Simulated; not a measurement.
# How long does CCSD(T) take for AlSi2H4OCl?

AlSi2H4OCl (SMILES [Cl][Al]1[SiH2]O[SiH2]1) has 9 atoms, and is taken here as neutral and with spin multiplicity 1. A run at the CCSD(T)/def2-SVP level (106 basis functions) took 7.2 s, on 2 threads of an Arm Neoverse V1. Every run below took under a minute.

Neighbour distances: Al–Cl 2.12 Å, Al–Si 2.47 Å, Si–O 1.70 Å, Si–H 1.49 Å. Single points, run with an electronic-structure code. Each one ran with 2 threads of an Arm Neoverse V1.
- PBE0 (def2-TZVPD, 251 functions; also forces): 15 s; energy −1358.85359 hartree, HOMO–LUMO gap 4.40 eV, dipole 0.20 D
- MP2 (def2-TZVPP, 255 functions; 21 frozen orbitals): 8.1 s; energy −1357.40785 hartree, correlation energy −0.72596 hartree
- CCSD(T) (def2-SVP, 106 functions; 21 frozen orbitals): 7.2 s; energy −1356.75838 hartree, correlation energy −0.62749 hartree

No ratio to PBE0/def2-TZVPD is drawn for MP2/def2-TZVPP or CCSD(T)/def2-SVP, since the runs differ in settings.

Another geometry was used too. Neighbour distances: Al–Cl 2.03 Å, Al–Si 2.47 Å, Si–O 1.65 Å, Si–H 1.47 to 1.48 Å. Single point, run with an electronic-structure code. Settings: def2-SVP (106 functions); no search from other starts. r²SCAN-D4 took 2.9 s on 2 threads of an Arm Neoverse V1. Result: energy −1358.73812 hartree.

The CCSD(T)/def2-SVP run was launched with `dft run input.yaml --threads 2 --pin off --max-ram 4350MiB --events-out events.jsonl --progress --plain --runs-dir runs`.

Each time is the wall time of a single run on a host shared with other jobs, which makes it rough. The program was a development build of December 2026, and later builds may differ in speed. Unless noted, its times include a search for a lower state from other starts. The results hold for the settings shown, and need not be converged.
